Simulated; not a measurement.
# C3H4BFN2: results and run times by method

C3H4BFN2 (SMILES Bc1cn[nH]c1F) has 11 atoms, and is taken here as neutral and with spin multiplicity 1. A run at the CCSD(T)/def2-SVP level (118 basis functions) finished in 17 s, on 2 threads of an Intel Xeon Platinum 8259CL (Cascade Lake). Every run below took under a minute.

Neighbour distances include: C–F 1.31 Å, N–N 1.35 Å, C–N 1.31 to 1.34 Å, C–C 1.39 to 1.43 Å. Single points, computed with an electronic-structure code. Each one ran with 2 threads of an Intel Xeon Platinum 8259CL (Cascade Lake).

| Method | Basis | Energy (hartree) | Correlation energy (hartree) | Wall time | Notes |
| --- | --- | --- | --- | --- | --- |
| MP2 | def2-TZVPP (273 functions) | −350.25457 | −1.20841 | 9.0 s | 7 frozen orbitals |
| CCSD(T) | def2-SVP (118 functions) | −349.68196 | −1.04190 | 17 s | 7 frozen orbitals |

No cost ratio is given, since the runs differ in settings.

Another geometry was used too. Neighbour distances include: C–F 1.33 Å, N–N 1.34 Å, C–N 1.31 to 1.34 Å, C–C 1.39 to 1.43 Å. Single point, computed with an electronic-structure code. Settings: def2-SVP (118 functions); no search from other starts. r²SCAN-D4 took 2.2 s on 2 threads of an Intel Xeon Platinum 8259CL (Cascade Lake). Result: energy −350.43003 hartree, HOMO–LUMO gap 4.48 eV.

The CCSD(T)/def2-SVP run was launched with `dft run input.yaml --threads 2 --pin off --max-ram 5220MiB --events-out events.jsonl --progress --plain --runs-dir runs`.

Times are wall-clock times, each measured once on a shared host, where other jobs can slow it. The program was a development build of December 2026, and later builds may differ in speed. Unless noted, its times include a search for a lower state from other starts. The results hold for the settings shown, and need not be converged.
